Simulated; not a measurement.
# The cost of calculations on MoNH

MoNH has 3 atoms, and is taken here as neutral and with spin multiplicity 1. A run at the CCSDT(Q)/def2-TZVPP level (101 basis functions) finished in 17 s, on one NVIDIA H100 GPU and 2 threads of an AMD EPYC 7R13 (Zen 3).

Neighbour distances: Mo–N 1.67 Å, N–H 1.01 Å. Single points, run with an electronic-structure code. Settings: core potential.

| Method | Basis | Energy (hartree) | Correlation energy (hartree) | Dipole (D) | Wall time | Hardware | Notes |
| --- | --- | --- | --- | --- | --- | --- | --- |
| PBE | def2-TZVPP (101 functions) | −123.44001 | – | – | 23 s | 1 thread, AMD EPYC 7R13 (Zen 3) | unrestricted |
| revPBE | def2-TZVPP (101 functions) | −123.52234 | – | – | 22 s | 1 thread, AMD EPYC 7R13 (Zen 3) | unrestricted |
| r²SCAN | def2-TZVPP (101 functions) | −123.47726 | – | 0.25 | 76 s | 1 thread, AMD EPYC 7R13 (Zen 3) | unrestricted; also forces |
| HF | def2-TZVPP (101 functions) | −122.48462 | – | – | 19 s | 1 thread, AMD EPYC 7R13 (Zen 3) | unrestricted |
| B3LYP | def2-TZVPP (101 functions) | −123.49955 | – | – | 13 s | 1 thread, AMD EPYC 7R13 (Zen 3) | unrestricted |
| PBE0 | def2-TZVPP (101 functions) | −123.39115 | – | 0.47 | 21 s | 1 thread, AMD EPYC 7R13 (Zen 3) | unrestricted; also forces |
| ωB97M-V | def2-TZVPP (101 functions) | −123.34960 | – | 0.66 | 46 s | 1 thread, AMD EPYC 7R13 (Zen 3) | unrestricted; also forces |
| B2PLYP | def2-TZVPP (101 functions) | −123.26165 | – | – | 37 s | 1 thread, AMD EPYC 7R13 (Zen 3) | 5 frozen orbitals; unrestricted |
| MP2 | def2-SVP (50 functions) | −122.86392 | −0.50891 | – | 1.2 s | 1 thread, Arm Neoverse V2 | 1 frozen orbital; also forces |
| RPA@PBE | def2-TZVPP (101 functions) | −123.07707 | −0.63275 | – | 22 s | 1 thread, AMD EPYC 7R13 (Zen 3) | 5 frozen orbitals; unrestricted |
| CCSD(T) | def2-TZVPP (101 functions) | −122.88543 | −0.43909 | – | 37 s | 1 thread, AMD EPYC 7R13 (Zen 3) | 5 frozen orbitals; also forces |
| CCSD(T) | def2-QZVPP (168 functions) | −122.91115 | −0.46038 | – | 50 s | 1 × NVIDIA H100 + 2 threads, AMD EPYC 7R13 (Zen 3) | 5 frozen orbitals |
| CCSDT(Q) | def2-TZVPP (101 functions) | −122.88770 | −0.44136 | – | 17 s | 1 × NVIDIA H100 + 2 threads, AMD EPYC 7R13 (Zen 3) | 5 frozen orbitals |

No ratio to PBE/def2-TZVPP is drawn for the higher levels, because of different hardware or settings or searches for a lower state. ⟨S²⟩ of the unrestricted determinant reaches 1.66, against 0.00 for a pure spin state. CCSDT(Q)/def2-TZVPP lies 2.27 millihartree below CCSD(T)/def2-TZVPP.

The CCSDT(Q)/def2-TZVPP run was launched with `dft run in.yaml --threads 2 --pin off --events-out ev --progress --plain --max-ram 24576MiB --backend cuda --devices 0, --max-vram 18GiB`.

Each time is the wall time of a single run on a host shared with other jobs, which makes it rough. Other jobs may have used the GPU too. The program was a development build of December 2026, and later builds may differ in speed. Unless noted, its times include a search for a lower state from other starts. Results belong to these settings; their convergence is not shown here.
